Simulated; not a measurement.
# The cost of calculations on C2H8OS2Si2

C2H8OS2Si2 (SMILES [SiH3]OC1CS[SiH2]S1) has 15 atoms, and is taken here as neutral and with spin multiplicity 1. A run at the CCSD(T)/def2-SVP level (154 basis functions) took 32 s, on 4 threads of an Arm Neoverse V1. Every run below took under a minute.

Neighbour distances include: Si–S 2.16 to 2.17 Å, C–S 1.84 to 1.90 Å, Si–O 1.68 Å, C–O 1.39 Å. Single points, run with an electronic-structure code. Each run used 4 threads of an Arm Neoverse V1.
- MP2 (def2-TZVPP, 373 functions; 23 frozen orbitals): 14 s; energy −1529.53471 hartree, correlation energy −1.16366 hartree
- CCSD(T) (def2-SVP, 154 functions; 23 frozen orbitals): 32 s; energy −1528.72595 hartree, correlation energy −1.02369 hartree

No cost ratio is given, since the runs differ in settings.

Another geometry was used too. Neighbour distances include: Si–S 2.14 Å, C–S 1.81 to 1.86 Å, Si–O 1.63 Å, C–O 1.36 Å. Single point, computed with an electronic-structure code. Settings: def2-SVP (154 functions); no search from other starts. r²SCAN-D4 took 2.8 s on 4 threads of an Arm Neoverse V1. Result: energy −1530.94676 hartree.

The CCSD(T)/def2-SVP run was launched with `dft run input.yaml --threads 4 --pin off --max-ram 7830MiB --events-out events.jsonl --progress --plain --runs-dir runs`.

Times are wall-clock times, each measured once on a shared host, where other jobs can slow it. The times of the program are those of a development build of December 2026. Unless noted, its times include a search for a lower state from other starts. Results belong to these settings; their convergence is not shown here.
